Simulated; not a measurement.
# What PBE and PBE0 cost for C2H7Al

C2H7Al has 10 atoms, and is taken here as neutral and with spin multiplicity 1. A geometry optimisation at the PBE0-D4/def2-TZVP level (141 basis functions) finished in 70 s, on 2 threads of an Arm Neoverse V1.

Neighbour distances at the start: Al–C 1.87 to 1.94 Å, Al–H 1.59 to 1.65 Å, C–H 1.07 to 1.11 Å. Geometry optimisation, computed with an electronic-structure code. Settings: def2-TZVP (141 functions). PBE0-D4 took 70 s on 2 threads of an Arm Neoverse V1. Result: energy −322.67406 hartree, dipole 0.67 D.

Neighbour distances at the start: Al–C 1.92 to 1.97 Å, Al–H 1.54 to 1.61 Å, C–H 1.06 to 1.16 Å. Geometry optimisation, computed with an electronic-structure code. Settings: def2-SVP (81 functions). PBE-D4 took 27 s on 1 thread of an Arm Neoverse V1. Result: energy −322.45474 hartree, dipole 0.74 D.

The PBE0-D4/def2-TZVP run was launched with `dft run in.yaml --threads 2 --pin off --events-out ev --progress --plain --max-ram 4352MiB`.

Times are wall-clock times, each measured once on a shared host, where other jobs can slow it. The times of the program are those of a development build of December 2026. Unless noted, its times include a search for a lower state from other starts. The results hold for the settings shown, and need not be converged.
